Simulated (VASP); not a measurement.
# How long does HSE06 take for Sn3Te?

The system is a crystal of composition Sn3Te. A run at the HSE06 level (4 atoms, 3×3×3 k mesh) finished in 15 min in VASP, with 1 MPI rank on an Intel Xeon Platinum 8488C (Sapphire Rapids).

Cell: 4 atoms, space group Pm-3m, edges of 4.866 Å, angles of 90°, 28.80 Å³ per atom. Single points, run with VASP 6.6.1. Settings: plane waves to 520 eV with PAW (Sn_d, Te); no spin polarisation.
- PBE (5×5×5 shifted mesh): 12 s with 1 MPI rank on an Intel Xeon 6975P-C (Granite Rapids); no gap, pressure 0.3 GPa
- r²SCAN (5×5×5 shifted mesh): 47 s with 1 MPI rank on an Intel Xeon 6975P-C (Granite Rapids); no gap, pressure −0.3 GPa
- HSE06 (3×3×3 mesh): 15 min with 1 MPI rank on an Intel Xeon Platinum 8488C (Sapphire Rapids); no gap, pressure −2.2 GPa

On like hardware and at like settings, r²SCAN took about 4.0 times as long as PBE. No ratio to PBE is drawn for HSE06, since the runs differ in hardware and settings. The times of r²SCAN and HSE06 include a first step with PBE, which took 9.7 s and 8.8 s.

Starting cell: 4 atoms, space group Pm-3m, edges of 4.870 Å, angles of 90°, 28.88 Å³ per atom. Relaxations of cell and atoms, computed with VASP 6.6.1. Settings: no spin polarisation.
- LDA (plane waves to 500 eV with PAW (Sn_d, Te); 9×9×9 mesh): 1.7 min with 1 MPI rank on an Intel Xeon; relaxed volume 26.68 Å³/atom, no gap
- r²SCAN-D4 (plane waves to 550 eV with PAW (Sn_d, Te); 5×5×5 mesh): 5.6 min with 1 MPI rank on an AMD EPYC (Zen 5); relaxed volume 28.35 Å³/atom, no gap

No ratio is drawn from the two times, since the runs differ in hardware and settings. The time of r²SCAN-D4 includes a first relaxation with PBE, which took 63 s.

Each step of the HSE06 run was launched with `mpirun -np 1 vasp_std > vasp.out`.

Each time is the wall time of a single run on a shared host, where other jobs can slow it. The results hold for the settings shown, and need not be converged.
